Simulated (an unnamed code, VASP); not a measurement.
# Timings for Cd3Zn5Se8: HSE06

The system is a periodic cell of composition Cd3Zn5Se8. A run at the HSE06 level (64 atoms, 1×1×1 k mesh) took 40 s in the unnamed code, on one NVIDIA GB200 GPU and 8 threads of an Arm Neoverse V2.

Cell: 64 atoms, space group P1, edges of 11.596 Å, angles of 90°, 24.36 Å³ per atom. Single point with forces, populations and analysis of states, computed with the unnamed code. Settings: plane waves to 420 eV with PAW; a 1×1×1 k mesh; no spin polarisation. HSE06 took 40 s on one NVIDIA GB200 GPU and 8 threads of an Arm Neoverse V2. Result: gap 2.05 eV, largest force 0.127 eV/Å.

The cell is the same as above. Single point with forces, stress and fields on a grid, run with VASP 6.6.1. Settings: plane waves to 500 eV with PAW (Cd, Se, Zn); a 1×1×1 shifted k mesh; no spin polarisation; symmetry off; PBEsol with 1 MPI rank on an Intel Xeon 6975P-C (Granite Rapids). Result: gap 2.01 eV, pressure 0.3 GPa, largest force 0.030 eV/Å.

A busy host probably lengthened the run of PBEsol.

The HSE06 run was launched with `dft run in.yaml --threads 8 --pin off --max-ram 118750MiB --runs-dir r --events-out ev --progress --plain --backend cuda --devices 0, --max-vram 170GiB`.

Times are wall-clock times, each measured once on a shared host, where other jobs can slow it. Other jobs may have used the GPU too. The times of the unnamed code are those of a development build of December 2026. Gaps are read on the k mesh, which can miss the band edges. Results belong to these settings; their convergence is not shown here.
